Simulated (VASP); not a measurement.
# In at 2 levels of theory: results, times and hardware

The system is a crystal of composition In. A run at the r²SCAN level (4 atoms, 6×6×4 k mesh) took 6.2 min in VASP, with 1 MPI rank on an Intel Xeon 6975P-C (Granite Rapids).

Cell: 4 atoms, space group Cmce, edges of 6.231, 6.231 and 4.958 Å, angles of 90°, 90° and 145°, 27.60 Å³ per atom. Single points with forces and stress, run with VASP 6.6.1. Settings: plane waves to 520 eV with PAW (In_d); a 6×6×4 k mesh; no spin polarisation.

| Method | Gap (eV) | Pressure (GPa) | Largest force (eV/Å) | Wall time | Hardware | Notes |
| --- | --- | --- | --- | --- | --- | --- |
| PBE | none | 23.5 | 4.767 | 14 min | 1 MPI rank, Intel Xeon Platinum 8259CL (Cascade Lake) |  |
| r²SCAN | none | 22.3 | 4.572 | 6.2 min | 1 MPI rank, Intel Xeon 6975P-C (Granite Rapids) | also fields on a grid |

No cost ratio is given, since the runs differ in hardware and settings. The forces show that the atoms are well away from equilibrium. The time of r²SCAN includes a first step with PBE, which took 88 s.

Each step of the r²SCAN run was launched with `mpirun -np 1 vasp_std > vasp.out`.

Each time is the wall time of a single run on a host shared with other jobs, which makes it rough. Results belong to these settings; their convergence is not shown here.
